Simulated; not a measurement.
# How long does HSE06 take for MgAl47N47?

The system is a supercell of composition MgAl47N47 with a charge of +1 per cell. A run at the HSE06 level (95 atoms, 1×1×1 shifted k mesh) took 46 s, on one NVIDIA GB300 GPU and 8 threads of an Arm Neoverse V2. Every run below took under five minutes.

Cell: 95 atoms, edges of 9.341, 10.787 and 9.967 Å, angles of 90°, 10.57 Å³ per atom. Single points with forces, populations and analysis of states, computed with an electronic-structure code. Settings: a 1×1×1 shifted k mesh; spin-polarised; symmetry off.
- LDA (plane waves to 420 eV with PAW): 16 s on one NVIDIA H100 GPU and 4 threads of an AMD EPYC 7R13 (Zen 3); gap 0.65 eV, largest force 0.155 eV/Å, net moment 1.00 μB
- PBE (plane waves to 420 eV with PAW): 16 s on one NVIDIA H100 GPU and 4 threads of an AMD EPYC 7R13 (Zen 3); gap 1.10 eV, largest force 0.053 eV/Å, net moment 1.00 μB
- r²SCAN (plane waves to 500 eV with PAW): 20 s on one NVIDIA H100 GPU and 4 threads of an AMD EPYC 7R13 (Zen 3); gap 1.58 eV, largest force 0.162 eV/Å, net moment 1.00 μB
- HSE06 (plane waves to 420 eV with PAW): 46 s on one NVIDIA GB300 GPU and 8 threads of an Arm Neoverse V2; gap 1.97 eV, largest force 0.270 eV/Å, net moment 1.00 μB
- PBE0 (plane waves to 420 eV with PAW): 82 s on one NVIDIA H100 GPU and 4 threads of an AMD EPYC 7R13 (Zen 3); gap 2.69 eV, largest force 0.278 eV/Å, net moment 1.00 μB

No ratio to PBE is drawn for r²SCAN, HSE06 or PBE0, because of different hardware or settings or searches for a lower state. The gap is 0.87 eV wider with HSE06 than with PBE.

The HSE06 run was launched with `dft run in.yaml --threads 8 --pin off --max-ram 118750MiB --runs-dir r --events-out ev --progress --plain --backend cuda --devices 0,`.

Times are wall-clock times, each measured once on a shared host, where other jobs can slow it. Other jobs may have used the GPU too. The times of the program are those of a development build of December 2026. With spin, its times can include a search for a lower state. Gaps lie between the cell's highest filled and lowest empty level on the k mesh. The results hold for the settings shown, and need not be converged.
